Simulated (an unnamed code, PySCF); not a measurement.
# C4H11OPSi: results and run times by method

C4H11OPSi (SMILES O=[PH]1CCC([SiH3])C1) has 18 atoms, and is taken here as neutral and with spin multiplicity 1. A run at the CCSD(T)/def2-SVP level (161 basis functions) needed 54 s in the unnamed code, on 4 threads of an Arm Neoverse V1.

Neighbour distances include: P–O 1.50 Å, C–P 1.85 to 1.86 Å, Si–C 1.90 Å, C–C 1.54 to 1.55 Å. Single points, run with the unnamed code. Each one ran with 4 threads of an Arm Neoverse V1.

| Method | Basis | Energy (hartree) | Correlation energy (hartree) | Wall time | Notes |
| --- | --- | --- | --- | --- | --- |
| MP2 | def2-TZVPP (393 functions) | −863.75672 | −1.20796 | 16 s | 15 frozen orbitals |
| CCSD(T) | def2-SVP (161 functions) | −863.12474 | −1.08441 | 54 s | 15 frozen orbitals |

No cost ratio is given, since the runs differ in settings.

Another geometry was used too. Neighbour distances include: P–O 1.47 Å, C–P 1.83 to 1.84 Å, Si–C 1.91 Å, C–C 1.53 Å. NMR calculation with field gradients and fields on a grid, computed with PySCF 2.14.0 (with in-house routines). Settings: pcSseg-1 (188 functions); density fitting; PBE0. Result: mean C shielding 157.8 ppm, mean H shielding 28.75 ppm, HOMO–LUMO gap 7.77 eV.

Neighbour distances include: P–O 1.47 Å, C–P 1.83 to 1.84 Å, Si–C 1.91 Å, C–C 1.53 Å. Single point, computed with the unnamed code. Settings: def2-SVP (161 functions); no search from other starts. r²SCAN-D4 took 3.3 s on 4 threads of an Arm Neoverse V1. Result: energy −864.56170 hartree.

The CCSD(T)/def2-SVP run was launched with `dft run input.yaml --threads 4 --pin off --max-ram 7830MiB --events-out events.jsonl --progress --plain --runs-dir runs`.

Each time is the wall time of a single run on a host shared with other jobs, which makes it rough. The unnamed code was a development build of December 2026, and later builds may differ in speed. Unless noted, its times include a search for a lower state from other starts. The results hold for the settings shown, and need not be converged.
